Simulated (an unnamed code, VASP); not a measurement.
# LaC: results and run times by method

The system is a crystal of composition LaC. A run at the HSE06 level (2 atoms, 6×6×6 k mesh) needed 63 min in VASP, with 1 MPI rank on an AMD EPYC (Zen 3).

Cell: 2 atoms, space group Pm-3m, edges of 3.281 Å, angles of 90°, 17.66 Å³ per atom. Single points, run with VASP 6.6.1. Settings: plane waves to 520 eV with PAW (C, La); no spin polarisation.

| Method | k mesh | Gap (eV) | Pressure (GPa) | Wall time | Hardware |
| --- | --- | --- | --- | --- | --- |
| LDA | 12×12×12 | none | −7.0 | 11 s | 1 MPI rank, Intel Xeon Platinum 8481C (Sapphire Rapids) |
| PBE | 12×12×12 | none | −0.1 | 15 s | 1 MPI rank, Intel Xeon Platinum 8481C (Sapphire Rapids) |
| r²SCAN | 12×12×12 | none | 0.2 | 91 s | 1 MPI rank, Intel Xeon Platinum 8481C (Sapphire Rapids) |
| HSE06 | 6×6×6 | none | −0.1 | 63 min | 1 MPI rank, AMD EPYC (Zen 3) |

No ratio to PBE is drawn for r²SCAN or HSE06, because of different hardware or settings or possibly different loads on the hosts. The times of r²SCAN and HSE06 include a first step with PBE, which took 20 s and 15 s.

The cell is the same as above. Single points with forces and stress, run with the unnamed code. Settings: no spin polarisation. Each run used 2 threads of an Arm Neoverse V2.

| Method | Basis | k mesh | Gap (eV) | Pressure (GPa) | Notes |
| --- | --- | --- | --- | --- | --- |
| PBE | PAW, 420 eV | 12×12×12 | none | 0.0 |  |
| r²SCAN | PAW, 500 eV | 12×12×12 | none | 0.3 | also populations and fields on a grid |
| HSE06 | PAW, 420 eV | 6×6×6 | none | 0.0 | also populations and fields on a grid |

No ratio to PBE is drawn for r²SCAN or HSE06, since the runs differ in settings.

Each step of the HSE06 (VASP) run was launched with `mpirun -np 1 vasp_std > vasp.out`.

Times are wall-clock times, each measured once on a host shared with other jobs, which makes it rough. The unnamed code was a development build of December 2026. The results hold for the settings shown, and need not be converged.
